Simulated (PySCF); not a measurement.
# How long does M06-L take for DyH5O?

DyH5O has 7 atoms, and is taken here with a charge of −1 and with spin multiplicity 1. A run at the M06-L level (70 basis functions) needed 6.5 s in PySCF, on 2 threads of an Arm Neoverse V1, building on an earlier run. Every run below took under ten seconds.

Neighbour distances: Dy–O 2.56 Å, Dy–H 2.30 to 2.50 Å, O–H 0.99 Å. Single points with forces, run with PySCF 2.14.0. Settings: Dy lcecp-0-SVP with ECP56, H def2-SVP, O def2-SVP (70 functions); density fitting; 10 f electrons in the core, outside the multiplicity; started from an earlier run. Each one ran with 2 threads of an Arm Neoverse V1.
- M06-L: 6.5 s; energy −109.07348 hartree, HOMO–LUMO gap 4.11 eV
- TPSS: 5.0 s; energy −109.09002 hartree, HOMO–LUMO gap 3.54 eV

No ratio is drawn from the two times, because of a start from an earlier run.

The M06-L run was launched with `OMP_NUM_THREADS=2 python run.py`.

Times are wall-clock times, each measured once on a host shared with other jobs, which makes it rough. Results belong to these settings; their convergence is not shown here.
